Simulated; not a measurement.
NHSeOF: results and run times by method

NHSeOF (SMILES O=N[SeH+]F) has 5 atoms, and is taken here with a charge of +1 and with spin multiplicity 1. A run at the r²SCAN-D4/def2-SVP level (79 basis functions) took 1.2 s, on 2 threads of an Arm Neoverse V1.

Neighbour distances: Se–F 1.75 Å, N–Se 2.26 Å, N–O 1.11 Å, Se–H 1.46 Å. Single points, run with an electronic-structure code. Each run used 2 threads of an Arm Neoverse V1.

Method     Basis                    Energy (hartree)  Wall time  Notes
r²SCAN-D4  def2-SVP (79 functions)  −2630.96315       1.2 s      no search from other starts
HF         STO-3G (34 functions)    −2599.37625       0.16 s

No ratio is drawn from the two times, since the runs differ in settings.

The r²SCAN-D4/def2-SVP run was launched with:
    dft run input.yaml --threads 2 --pin off --max-ram 4350MiB --events-out events.jsonl --progress --plain --runs-dir runs

Each time is the wall time of a single run on a host shared with other jobs, which makes it rough. The times of the program are those of a development build of December 2026. Unless noted, its times include a search for a lower state from other starts. Results belong to these settings; their convergence is not shown here.
